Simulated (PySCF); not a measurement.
# C4H9BOSi: results and run times by method

C4H9BOSi (SMILES CBOC1=C[SiH2]C1) has 16 atoms, and is taken here as neutral and with spin multiplicity 1. A TDDFT calculation at the B3LYP/def2-SVPD level (219 basis functions) needed 68 s in PySCF, on 1 thread of an AMD EPYC.

Neighbour distances include: Si–C 1.88 to 1.93 Å, C–O 1.35 Å, B–O 1.34 Å, C–C 1.34 to 1.51 Å. NMR calculation with field gradients, run with PySCF 2.14.0 (with in-house routines). Settings: pcSseg-1 (171 functions); density fitting. PBE0 took 21 s on 1 thread of an Arm Neoverse V1. Result: mean C shielding 108.7 ppm, mean H shielding 28.82 ppm, HOMO–LUMO gap 6.63 eV.

Neighbour distances include: Si–C 1.88 to 1.93 Å, C–O 1.35 Å, B–O 1.34 Å, C–C 1.34 to 1.51 Å. TDDFT calculation with polarisability, computed with PySCF 2.14.0 (with in-house routines). Settings: def2-SVPD (219 functions); density fitting. B3LYP (8 singlets and 3 triplets) took 68 s on 1 thread of an AMD EPYC. Result: lowest singlet excitation 5.69 eV, HOMO–LUMO gap 6.18 eV.

Each time is the wall time of a single run on a shared host, where other jobs can slow it. The results hold for the settings shown, and need not be converged.
